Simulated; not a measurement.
# LiSbTe2: results and run times by method

The system is a crystal of composition LiSbTe2. A run at the HSE06 level (4 atoms, 4×4×4 k mesh) needed 1.9 min, on 2 threads of an Arm Neoverse V2.

Cell: 4 atoms, space group P4/mmm, edges of 4.325, 4.325 and 6.036 Å, angles of 90°, 28.22 Å³ per atom. Single points with forces and stress, run with an electronic-structure code. Settings: no spin polarisation. Each run used 2 threads of an Arm Neoverse V2.

| Method | Basis | k mesh | Gap (eV) | Pressure (GPa) | Wall time | Notes |
| --- | --- | --- | --- | --- | --- | --- |
| PBE | PAW, 420 eV | 6×6×4 | none | 0.6 | 6.0 s | also bands on a path |
| r²SCAN | PAW, 500 eV | 6×6×4 | none | 0.0 | 8.2 s | also bands on a path |
| HSE06 | PAW, 420 eV | 4×4×4 | none | −1.1 | 1.9 min | also bands on a path |
| PBE0 | PAW, 420 eV | 4×4×4 | none | −1.1 | 67 s |  |

No ratio to PBE is drawn for r²SCAN, HSE06 or PBE0, since the runs differ in settings.

The starting cell is the same as above. Relaxation of cell and atoms, computed with an electronic-structure code. Further output: fields on a grid. Settings: plane waves to 420 eV with PAW; a 4×4×4 k mesh; no spin polarisation. HSE06 took 3.9 min on 2 threads of an Arm Neoverse V2. Result: relaxed volume 27.57 Å³/atom, no gap.

Starting cell: 4 atoms, space group P4/mmm, edges of 4.329, 4.329 and 6.106 Å, angles of 90°, 28.61 Å³ per atom. Relaxations of cell and atoms, computed with an electronic-structure code. Settings: a 6×6×4 k mesh; no spin polarisation. Each run used 2 threads of an Arm Neoverse V1.

| Method | Basis | Relaxed volume (Å³/atom) | Gap (eV) | Wall time |
| --- | --- | --- | --- | --- |
| PBEsol | PAW, 420 eV | 27.30 | none | 15 s |
| r²SCAN | PAW, 500 eV | 28.22 | none | 40 s |

No cost ratio is given, since the runs differ in settings.

The HSE06 (single point) run was launched with `dft run input.yaml --threads 2 --pin off --max-ram 2211MiB --backend cpu --events-out ev --progress --plain --runs-dir out`.

Times are wall-clock times, each measured once on a shared host, where other jobs can slow it. The times of the program are those of a development build of December 2026. The results hold for the settings shown, and need not be converged.
